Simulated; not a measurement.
# MgInH2SeO at 4 levels of theory: results, times and hardware

MgInH2SeO (SMILES [OH]1[Mg][SeH][In]<-1) has 6 atoms, and is taken here as neutral and with spin multiplicity 2. A run at the CCSD(T)/def2-SVP level (100 basis functions) needed 56 s, on 2 threads of an Arm Neoverse V1. Every run below took under a minute.

Neighbour distances include: In–Se 3.02 Å, In–O 2.30 Å, Mg–Se 2.71 Å, Mg–O 1.97 Å. Single points, computed with an electronic-structure code. Settings: unrestricted; core potential. Each run used 2 threads of an Arm Neoverse V1.
- PBE0 (def2-TZVPD, 206 functions; also forces): 18 s; energy −2867.87615 hartree, dipole 3.09 D
- MP2 (def2-TZVPP, 189 functions; 15 frozen orbitals): 13 s; energy −2865.83733 hartree, correlation energy −0.98273 hartree
- CCSD(T) (def2-SVP, 100 functions; 15 frozen orbitals): 56 s; energy −2864.95558 hartree, correlation energy −0.56495 hartree

No ratio to PBE0/def2-TZVPD is drawn for MP2/def2-TZVPP or CCSD(T)/def2-SVP, since the runs differ in settings.

Another geometry was used too. Neighbour distances include: In–Se 2.91 Å, In–O 2.35 Å, Mg–Se 2.91 Å, Mg–O 1.93 Å. Single point, run with an electronic-structure code. Settings: def2-SVP (100 functions); unrestricted; no search from other starts; core potential. r²SCAN-D4 took 4.5 s on 2 threads of an Arm Neoverse V1. Result: energy −2867.87058 hartree.

The CCSD(T)/def2-SVP run was launched with `dft run input.yaml --threads 2 --pin off --max-ram 4350MiB --events-out events.jsonl --progress --plain --runs-dir runs`.

Each time is the wall time of a single run on a host shared with other jobs, which makes it rough. The program was a development build of December 2026, and later builds may differ in speed. Unless noted, its times include a search for a lower state from other starts. The results hold for the settings shown, and need not be converged.
